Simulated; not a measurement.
# The cost of calculations on C2H6O2SSi

C2H6O2SSi (SMILES O[SiH2]C(O)=CS) has 12 atoms, and is taken here as neutral and with spin multiplicity 1. A run at the CCSD(T)/def2-TZVPP level (292 basis functions) finished in 4.7 s, on one NVIDIA H100 GPU and 2 threads of an AMD EPYC 7R13 (Zen 3). Every run below took under ten seconds.

Neighbour distances include: Si–O 1.64 Å, C–S 1.77 Å, Si–C 1.88 Å, C–O 1.35 Å. Single points, computed with an electronic-structure code. Hardware for each run: one NVIDIA H100 GPU and 2 threads of an AMD EPYC 7R13 (Zen 3).

| Method | Basis | Energy (hartree) | Correlation energy (hartree) | HOMO–LUMO gap (eV) | Dipole (D) | Wall time | Notes |
| --- | --- | --- | --- | --- | --- | --- | --- |
| PBE-D4 | def2-TZVPP (292 functions) | −917.53058 | – | 4.26 | 0.99 | 3.2 s | also forces |
| r²SCAN-D4 | def2-TZVPP (292 functions) | −917.93287 | – | 4.69 | 0.97 | 2.5 s | also forces |
| B3LYP-D4 | def2-TZVPP (292 functions) | −918.16238 | – | 5.92 | 0.91 | 2.2 s | also forces |
| PBE0-D4 | def2-TZVPP (292 functions) | −917.59541 | – | 6.35 | – | 2.2 s |  |
| ωB97X-V | def2-TZVPP (292 functions) | −917.92214 | – | 10.78 | – | 2.4 s |  |
| B2PLYP | def2-TZVPP (292 functions) | −917.68913 | – | – | – | 2.4 s | 14 frozen orbitals |
| MP2 | def2-QZVPP (548 functions) | −916.78129 | −1.18291 | – | – | 4.1 s | 14 frozen orbitals |
| CCSD(T) | def2-TZVPP (292 functions) | −916.75763 | −1.19036 | – | – | 4.7 s | 14 frozen orbitals |

No ratio to PBE-D4/def2-TZVPP is drawn for the higher levels, because of different settings or a GPU on a shared host.

The CCSD(T)/def2-TZVPP run was launched with `dft run in.yaml --threads 2 --pin off --events-out ev --progress --plain --max-ram 22528MiB --backend cuda --devices 0, --max-vram 18GiB`.

Each time is the wall time of a single run on a shared host, where other jobs can slow it. Other jobs may have used the GPU too. The times of the program are those of a development build of December 2026. Unless noted, its times include a search for a lower state from other starts. The results hold for the settings shown, and need not be converged.
